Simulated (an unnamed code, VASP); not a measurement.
# BaIrO3: results and run times by method

The system is a crystal of composition BaIrO3. A run at the PBE0-D4 level (5 atoms, 4×4×4 k mesh) finished in 24 min in VASP, with 4 MPI ranks on an Intel Xeon Platinum 8375C (Ice Lake).

Cell: 5 atoms, space group Pm-3m, edges of 4.101 Å, angles of 90°, 13.79 Å³ per atom. Single points with populations, computed with VASP 6.6.1. Settings: spin-polarised.
- PBE+U (plane waves to 600 eV with PAW (Ba_sv, Ir, O); 4×4×4 mesh; U = 2 eV on Ir): 33 s with 1 MPI rank on an Intel Xeon Platinum 8559C (Emerald Rapids); no gap, pressure −2.2 GPa, net moment 1.25 μB
- r²SCAN+U (plane waves to 660 eV with PAW (Ba_sv, Ir, O); 5×5×5 mesh; U = 2 eV on Ir): 11 min with 1 MPI rank on an AMD EPYC (Zen 4); no gap, pressure −5.9 GPa, net moment 1.22 μB
- PBE0-D4 (plane waves to 520 eV with PAW (Ba_sv, Ir, O); 4×4×4 mesh): 24 min with 4 MPI ranks on an Intel Xeon Platinum 8375C (Ice Lake); no gap, pressure −11.3 GPa, net moment 1.35 μB

No ratio to PBE+U is drawn for r²SCAN+U or PBE0-D4, since the runs differ in hardware and settings. The times of r²SCAN+U and PBE0-D4 include a first step with PBE, which took 2.4 min and 21 s.

Starting cell: 10 atoms, space group Pm-3m, edges of 5.829, 5.829 and 4.121 Å, angles of 90°, 14.00 Å³ per atom. Relaxations of cell and atoms, run with the unnamed code. Settings: a 6×6×8 k mesh; no spin polarisation. Hardware for each run: 4 threads of an Intel Xeon Platinum 8488C (Sapphire Rapids).
- PBE (plane waves to 420 eV with PAW): relaxed volume 13.40 Å³/atom, no gap
- r²SCAN (plane waves to 500 eV with PAW): relaxed volume 13.06 Å³/atom, no gap

Each step of the PBE0-D4 run was launched with `mpirun -np 4 vasp_std > vasp.out`.

Each time is the wall time of a single run on a host shared with other jobs, which makes it rough. The unnamed code was a development build of December 2026. Results belong to these settings; their convergence is not shown here.
